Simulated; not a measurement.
C7H5N: results and run times by method

C7H5N has 13 atoms, and is taken here with a charge of +1 and with spin multiplicity 2. A run at the CCSD(T)/def2-TZVPP level (318 basis functions) finished in 63 s, on one NVIDIA H100 GPU and 2 threads of an AMD EPYC 7R13 (Zen 3). Every run below took under five minutes.

Neighbour distances: C–N 1.17 to 1.38 Å, C–C 1.38 to 1.39 Å, C–H 1.08 Å. Single points, computed with an electronic-structure code. Settings: unrestricted. Each run used one NVIDIA H100 GPU and 2 threads of an AMD EPYC 7R13 (Zen 3).

Method     Basis                       Energy (hartree)  Correlation energy (hartree)  Wall time  Notes
PBE-D4     def2-TZVPP (318 functions)  −323.82954        –                             11 s
r²SCAN-D4  def2-TZVPP (318 functions)  −324.04480        –                             11 s
B3LYP-D4   def2-TZVPP (318 functions)  −324.25664        –                             15 s
PBE0-D4    def2-TZVPP (318 functions)  −323.84820        –                             14 s
ωB97M-V    def2-TZVPP (318 functions)  −324.11342        –                             21 s
B2PLYP     def2-TZVPP (318 functions)  −323.95274        –                             27 s       8 frozen orbitals
MP2        def2-QZVPP (606 functions)  −323.49787        −1.26224                      20 s       8 frozen orbitals
CCSD(T)    def2-TZVPP (318 functions)  −323.51797        −1.29536                      63 s       8 frozen orbitals

No ratio to PBE-D4/def2-TZVPP is drawn for the higher levels, because of different settings or searches for a lower state. ⟨S²⟩ of the unrestricted determinant reaches 0.91, against 0.75 for a pure spin state.

The CCSD(T)/def2-TZVPP run was launched with:
    dft run in.yaml --threads 2 --pin off --events-out ev --progress --plain --max-ram 32768MiB --backend cuda --devices 0, --max-vram 18GiB

Times are wall-clock times, each measured once on a shared host, where other jobs can slow it. Other jobs may have used the GPU too. The times of the program are those of a development build of December 2026. Unless noted, its times include a search for a lower state from other starts. Results belong to these settings; their convergence is not shown here.
